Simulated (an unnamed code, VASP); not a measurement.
# The cost of calculations on TiSn3O8

The system is a periodic cell of composition TiSn3O8. A run at the HSE06 level (72 atoms, 1×1×1 shifted k mesh) needed 33 min in VASP, with 4 MPI ranks on an Intel Xeon Platinum 8488C (Sapphire Rapids).

Cell: 72 atoms, space group Cm, edges of 9.463, 9.462 and 9.450 Å, angles of 90°, 11.75 Å³ per atom. Single points with forces and stress, computed with VASP 6.6.1. Settings: plane waves to 520 eV with PAW (O, Sn_d, Ti_sv); a 1×1×1 shifted k mesh; no spin polarisation; symmetry off.

| Method | Gap (eV) | Pressure (GPa) | Largest force (eV/Å) | Wall time | Hardware | Notes |
| --- | --- | --- | --- | --- | --- | --- |
| PBEsol | 2.34 | 0.7 | 0.150 | 14 min | 4 MPI ranks, AMD EPYC 7R13 (Zen 3) |  |
| HSE06 | 4.15 | −2.0 | 0.181 | 33 min | 4 MPI ranks, Intel Xeon Platinum 8488C (Sapphire Rapids) | PRECFOCK = Fast |

No cost ratio is given, since the runs differ in hardware and settings. From PBEsol to HSE06 the gap goes from 2.34 to 4.15 eV. The time of HSE06 includes a first step with PBE, which took 3.9 min.

The cell is the same as above. Single point with forces, populations, fields on a grid and analysis of states, run with the unnamed code. Settings: plane waves to 420 eV with PAW; a 1×1×1 shifted k mesh; no spin polarisation; symmetry off. HSE06 result: gap 4.17 eV, largest force 0.222 eV/Å.

Each step of the HSE06 (VASP) run was launched with `mpirun -np 4 vasp_std > vasp.out`.

Each time is the wall time of a single run on a host shared with other jobs, which makes it rough. The unnamed code was a development build of December 2026. Gaps are read on the k mesh, which can miss the band edges. Results belong to these settings; their convergence is not shown here.
